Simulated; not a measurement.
Timings for CCl2FSi: HF and r²SCAN

CCl2FSi (SMILES F[C]=[Si](Cl)Cl) has 5 atoms, and is taken here as neutral and with spin multiplicity 2. A run at the r²SCAN-D4/def2-SVP level (82 basis functions) needed 10 s, on 1 thread of an Intel Xeon at 2.5 GHz (Skylake/Cascade Lake).

Neighbour distances: Si–Cl 2.00 to 2.01 Å, Si–C 1.80 Å, C–F 1.34 Å. Single points, run with an electronic-structure code. Settings: unrestricted. Each one ran with 1 thread of an Intel Xeon at 2.5 GHz (Skylake/Cascade Lake).

Method     Basis                    Energy (hartree)  Wall time  Notes
r²SCAN-D4  def2-SVP (82 functions)  −1347.14371       10 s       no search from other starts
HF         STO-3G (37 functions)    −1330.14816       5.4 s

No cost ratio is given, since the runs differ in settings. ⟨S²⟩ of the unrestricted determinant reaches 1.48, against 0.75 for a pure spin state.

The r²SCAN-D4/def2-SVP run was launched with:
    dft run input.yaml --threads 1 --pin off --max-ram 2610MiB --events-out events.jsonl --progress --plain --runs-dir runs

Each time is the wall time of a single run on a shared host, where other jobs can slow it. The times of the program are those of a development build of December 2026. Unless noted, its times include a search for a lower state from other starts. The results hold for the settings shown, and need not be converged.
